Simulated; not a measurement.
# The cost of calculations on BGeHO

BGeHO (SMILES [BH]1[O][Ge]1) has 4 atoms, and is taken here as neutral and with spin multiplicity 1. A run at the CCSD(T)/def2-TZVPP level (124 basis functions) needed 24 s, on 1 thread of an Arm Neoverse V2.

Neighbour distances: Ge–O 1.95 Å, B–Ge 2.03 Å, B–O 1.33 Å, B–H 1.20 Å. Single points, run with an electronic-structure code. Each run used 1 thread of an Arm Neoverse V2.
- PBE0 (def2-TZVPD, 140 functions; also forces): 4.5 s; energy −2177.33595 hartree, HOMO–LUMO gap 3.22 eV, dipole 1.69 D
- CCSD(T) (def2-TZVPP, 124 functions; 11 frozen orbitals): 24 s; energy −2176.11858 hartree, correlation energy −0.58969 hartree

No ratio is drawn from the two times, since the runs differ in settings.

Another geometry was used too. Neighbour distances: Ge–O 1.86 Å, B–Ge 1.97 Å, B–O 1.34 Å, B–H 1.17 Å. Single point, computed with an electronic-structure code. Settings: def2-SVP (65 functions); no search from other starts. r²SCAN-D4 took 1.6 s on 1 thread of an Arm Neoverse V2. Result: energy −2177.27019 hartree.

The CCSD(T)/def2-TZVPP run was launched with `dft run input.yaml --threads 1 --pin off --max-ram 2610MiB --events-out events.jsonl --progress --plain --runs-dir runs`.

Each time is the wall time of a single run on a shared host, where other jobs can slow it. The program was a development build of December 2026, and later builds may differ in speed. Unless noted, its times include a search for a lower state from other starts. The results hold for the settings shown, and need not be converged.
